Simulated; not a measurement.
C4H7ClGe: results and run times by method

C4H7ClGe (SMILES ClC1=[CH][GeH2][CH2]C1) has 13 atoms, and is taken here as neutral and with spin multiplicity 1. A run at the r²SCAN-D4/def2-SVP level (141 basis functions) took 2.5 s, on 4 threads of an Arm Neoverse V1. Every run below took under ten seconds.

Neighbour distances include: Ge–C 1.94 to 1.98 Å, C–Cl 1.73 Å, C–C 1.33 to 1.53 Å, Ge–H 1.50 to 1.51 Å. Single points, computed with an electronic-structure code. Each one ran with 4 threads of an Arm Neoverse V1.

Method     Basis                     Energy (hartree)  Wall time  Notes
r²SCAN-D4  def2-SVP (141 functions)  −2693.17267       2.5 s      no search from other starts
HF         STO-3G (54 functions)     −2660.04854       0.26 s

No ratio is drawn from the two times, since the runs differ in settings.

The r²SCAN-D4/def2-SVP run was launched with:
    dft run input.yaml --threads 4 --pin off --max-ram 7830MiB --events-out events.jsonl --progress --plain --runs-dir runs

Each time is the wall time of a single run on a shared host, where other jobs can slow it. The times of the program are those of a development build of December 2026. Unless noted, its times include a search for a lower state from other starts. The results hold for the settings shown, and need not be converged.
